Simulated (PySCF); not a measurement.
C6H10O3: results and run times by method

C6H10O3 (SMILES CCC1COC(=O)OC1) has 19 atoms, and is taken here as neutral and with spin multiplicity 1. A run at the B3LYP/def2-SVP level (176 basis functions) finished in 15 s in PySCF, on 1 thread of an Arm Neoverse V2. Every run below took under a minute.

Neighbour distances: C–O 1.19 to 1.42 Å, C–C 1.53 Å, C–H 1.09 to 1.10 Å. NMR calculation, run with PySCF 2.14.0 (with in-house routines). Settings: 6-31G* (146 functions); density fitting. PBE0 took 21 s on 1 thread of an Arm Neoverse V2. Result: mean C shielding 138.4 ppm, mean H shielding 29.81 ppm, HOMO–LUMO gap 9.41 eV.

Another geometry was used too. Neighbour distances: C–O 1.19 to 1.42 Å, C–C 1.52 to 1.53 Å, C–H 1.09 to 1.10 Å. Single point, computed with PySCF 2.14.0 (with in-house routines). Settings: def2-SVP (176 functions); density fitting. B3LYP took 15 s on 1 thread of an Arm Neoverse V2. Result: energy −459.99595 hartree, HOMO–LUMO gap 8.28 eV, dipole 5.98 D.

Times are wall-clock times, each measured once on a host shared with other jobs, which makes it rough. The results hold for the settings shown, and need not be converged.
